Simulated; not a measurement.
# The cost of calculations on CH3AsLi

CH3AsLi (SMILES [Li][CH][AsH2]) has 6 atoms, and is taken here as neutral and with spin multiplicity 2. A geometry optimisation at the PBE0-D4/def2-SVP level (70 basis functions) needed 41 s, on 1 thread of an Intel Xeon Platinum 8375C (Ice Lake). Every run below took under five minutes.

Neighbour distances at the start: C–As 1.92 Å, Li–C 1.91 Å, As–H 1.55 to 1.56 Å, C–H 1.12 Å. Geometry optimisations, run with an electronic-structure code. Settings: unrestricted. Each run used 1 thread of an Intel Xeon Platinum 8375C (Ice Lake).
- PBE0-D4 (def2-SVP, 70 functions): 41 s; energy −2282.56346 hartree, dipole 6.34 D
- MP2 (def2-TZVP): 69 s; energy −2281.64929 hartree, correlation energy −0.45023 hartree

No ratio is drawn from the two times, since the runs differ in settings.

The PBE0-D4/def2-SVP run was launched with `dft run input.yaml --threads 1 --pin off --max-ram 2560MiB --backend cpu --events-out ev --progress --plain --runs-dir out`.

Each time is the wall time of a single run on a shared host, where other jobs can slow it. The program was a development build of December 2026, and later builds may differ in speed. Unless noted, its times include a search for a lower state from other starts. Results belong to these settings; their convergence is not shown here.
